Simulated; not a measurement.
# As2Te4: results and run times by method

As2Te4 has 6 atoms, and is taken here as neutral and with spin multiplicity 3, which need not be its ground state. A run at the MP2/def2-TZVP level (296 basis functions) finished in 40 s, on 4 threads of an AMD EPYC 7B13 (Zen 3), building on an earlier run.

Neighbour distances: Te–Te 2.73 to 2.80 Å, As–Te 2.58 Å, As–As 2.40 Å. Single points, computed with an electronic-structure code. Settings: unrestricted; no search from other starts. Each run used 4 threads of an AMD EPYC 7B13 (Zen 3).
- LDA (def2-TZVP, 296 functions; core potential; started from an earlier run): 4.9 s; energy −5535.92189 hartree
- PBE-D4 (def2-TZVP, 296 functions; core potential; started from an earlier run): 9.0 s; energy −5543.34012 hartree
- r²SCAN-D4 (def2-TZVP, 296 functions; core potential; started from an earlier run): 21 s; energy −5544.40654 hartree
- HF (STO-3G, 144 functions): 7.5 s; energy −30607.31083 hartree
- PBE0-D4 (def2-TZVP, 296 functions; core potential; started from an earlier run): 24 s; energy −5543.51676 hartree
- MP2 (def2-TZVP, 296 functions; 34 frozen orbitals; core potential; started from an earlier run): 40 s; energy −5538.85665 hartree, correlation energy −2.31783 hartree

No ratio to PBE-D4/def2-TZVP is drawn for r²SCAN-D4/def2-TZVP, PBE0-D4/def2-TZVP or MP2/def2-TZVP, because of a start from an earlier run.

The MP2/def2-TZVP run was launched with `dft run in.yaml --threads 4 --pin off --events-out ev --progress --plain --max-ram 6963MiB`.

Times are wall-clock times, each measured once on a host shared with other jobs, which makes it rough. The times of the program are those of a development build of December 2026. Results belong to these settings; their convergence is not shown here.
